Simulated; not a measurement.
# The cost of calculations on C2H3FInNa

C2H3FInNa has 8 atoms, and is taken here as neutral and with spin multiplicity 3, which need not be its ground state. A run at the r²SCAN-D4/def2-SVP level (98 basis functions) needed 6.6 s, on 2 threads of an Arm Neoverse V1. Every run below took under ten seconds.

Neighbour distances include: Na–In 1.94 Å, In–F 1.54 Å, In–C 1.58 Å, Na–C 1.87 Å. Single points, computed with an electronic-structure code. Settings: unrestricted. Hardware for each run: 2 threads of an Arm Neoverse V1.
- r²SCAN-D4 (def2-SVP, 98 functions; no search from other starts; core potential): 6.6 s; energy −528.52226 hartree
- HF (STO-3G, 54 functions): 6.6 s; energy −6015.92722 hartree

No ratio is drawn from the two times, since the runs differ in settings. ⟨S²⟩ of the unrestricted determinant reaches 3.04, against 2.00 for a pure spin state.

The r²SCAN-D4/def2-SVP run was launched with `dft run input.yaml --threads 2 --pin off --max-ram 4350MiB --events-out events.jsonl --progress --plain --runs-dir runs`.

Times are wall-clock times, each measured once on a shared host, where other jobs can slow it. The program was a development build of December 2026, and later builds may differ in speed. Unless noted, its times include a search for a lower state from other starts. The results hold for the settings shown, and need not be converged.
